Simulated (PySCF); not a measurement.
TbNH6 at 2 levels of theory: results, times and hardware

TbNH6 has 8 atoms, and is taken here with a charge of +1 and with spin multiplicity 1. A run at the ωB97X level (74 basis functions) finished in 3.9 s in PySCF, on 2 threads of an Arm Neoverse V2, building on an earlier run. Every run below took under ten seconds.

Neighbour distances: Tb–N 2.37 Å, Tb–H 1.85 Å, N–H 1.03 Å. Single points with forces, computed with PySCF 2.14.0. Settings: Tb lcecp-2-SVP with ECP53, H def2-SVP, N def2-SVP (74 functions); density fitting; 7 f electrons in the core, outside the multiplicity; started from an earlier run. Hardware for each run: 2 threads of an Arm Neoverse V2.

Method  Energy (hartree)  HOMO–LUMO gap (eV)  Wall time
BLYP    −101.31796        3.53                3.6 s
ωB97X   −101.35004        10.39               3.9 s

No cost ratio is given, because of a start from an earlier run.

The ωB97X run was launched with:
    OMP_NUM_THREADS=2 python run.py

Times are wall-clock times, each measured once on a host shared with other jobs, which makes it rough. The results hold for the settings shown, and need not be converged.
